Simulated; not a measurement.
# The cost of calculations on C24H14

C24H14 has 38 atoms, and is taken here with a charge of +2 and with spin multiplicity 3, which need not be its ground state. A run at the B3LYP/def2-TZVP level (828 basis functions) finished in 7.2 min, on 8 threads of an Arm Neoverse V1.

Neighbour distances: C–C 1.38 to 1.46 Å, C–H 1.09 Å. Single points, computed with an electronic-structure code. Settings: def2-TZVP (828 functions); unrestricted. Each run used 8 threads of an Arm Neoverse V1.
- PBE: 3.9 min; energy −921.54724 hartree
- B3LYP: 7.2 min; energy −922.72058 hartree
- PBE0: 19 min; energy −921.61713 hartree

No ratio to PBE is drawn for B3LYP or PBE0, because of searches for a lower state.

The B3LYP run was launched with `dft run input.yaml --threads 8 --pin off --max-ram 20480MiB --backend cpu --events-out ev --progress --plain --runs-dir out`.

Times are wall-clock times, each measured once on a shared host, where other jobs can slow it. The times of the program are those of a development build of December 2026. Unless noted, its times include a search for a lower state from other starts. The results hold for the settings shown, and need not be converged.
